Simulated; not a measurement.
C4H9FGeS at 4 levels of theory: results, times and hardware

C4H9FGeS (SMILES CSC1[CH2][GeH]([F])[CH2]1) has 16 atoms, and is taken here as neutral and with spin multiplicity 1. A run at the CCSD(T)/def2-SVP level (165 basis functions) finished in 74 s, on 4 threads of an Arm Neoverse V1.

Neighbour distances include: Ge–F 1.77 Å, Ge–C 1.98 Å, C–S 1.82 to 1.84 Å, C–C 1.56 Å. Single points, run with an electronic-structure code. Hardware for each run: 4 threads of an Arm Neoverse V1.

Method   Basis                       Energy (hartree)  Correlation energy (hartree)  HOMO–LUMO gap (eV)  Dipole (D)  Wall time  Notes
PBE0     def2-SVPD (240 functions)   −2731.65120       –                             6.58                1.49        11 s       also forces
MP2      def2-TZVPP (371 functions)  −2730.53841       −1.37478                      –                   –           15 s       19 frozen orbitals
CCSD(T)  def2-SVP (165 functions)    −2729.66821       −1.20926                      –                   –           74 s       19 frozen orbitals

No ratio to PBE0/def2-SVPD is drawn for MP2/def2-TZVPP or CCSD(T)/def2-SVP, since the runs differ in settings.

Another geometry was used too. Neighbour distances include: Ge–F 1.77 Å, Ge–C 2.01 Å, C–S 1.81 to 1.83 Å, C–C 1.54 Å. Single point, computed with an electronic-structure code. Settings: def2-SVP (165 functions); no search from other starts. r²SCAN-D4 took 2.8 s on 4 threads of an Arm Neoverse V1. Result: energy −2732.13847 hartree.

The CCSD(T)/def2-SVP run was launched with:
    dft run input.yaml --threads 4 --pin off --max-ram 7830MiB --events-out events.jsonl --progress --plain --runs-dir runs

Times are wall-clock times, each measured once on a host shared with other jobs, which makes it rough. The times of the program are those of a development build of December 2026. Unless noted, its times include a search for a lower state from other starts. The results hold for the settings shown, and need not be converged.
